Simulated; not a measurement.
The cost of calculations on CH3Mo

CH3Mo has 5 atoms, and is taken here as neutral and with spin multiplicity 2. A run at the CCSD(T)/def2-SVP level (60 basis functions) took 6.6 min, on 1 thread of an AMD EPYC 7R13 (Zen 3). Every run below took under ten minutes.

Neighbour distances: Mo–C 2.08 Å, C–H 1.10 Å. Single points, run with an electronic-structure code. Settings: def2-SVP (60 functions); core potential. Each one ran with 1 thread of an AMD EPYC 7R13 (Zen 3).

Method   Energy (hartree)  Correlation energy (hartree)  Wall time  Notes
PBE      −107.86934        –                             88 s       unrestricted
r²SCAN   −107.91863        –                             2.4 min    unrestricted
HF       −106.99924        –                             15 s       unrestricted
B3LYP    −107.93596        –                             79 s       unrestricted
PBE0     −107.84561        –                             74 s       unrestricted
ωB97M-V  −107.77418        –                             2.8 min    unrestricted
B2PLYP   −107.66015        –                             2.8 min    5 frozen orbitals; unrestricted
RPA@PBE  −107.42254        −0.45662                      1.9 min    5 frozen orbitals; unrestricted
CCSD(T)  −107.24496        −0.30385                      6.6 min    5 frozen orbitals; restricted open-shell

No ratio to PBE is drawn for the higher levels, because of different settings or searches for a lower state. ⟨S²⟩ of the unrestricted determinant reaches 2.76, against 0.75 for a pure spin state.

The CCSD(T) run was launched with:
    dft run in.yaml --threads 1 --pin off --events-out ev --progress --plain --max-ram 4096MiB --backend cpu

Times are wall-clock times, each measured once on a shared host, where other jobs can slow it. The times of the program are those of a development build of December 2026. Unless noted, its times include a search for a lower state from other starts. Results belong to these settings; their convergence is not shown here.
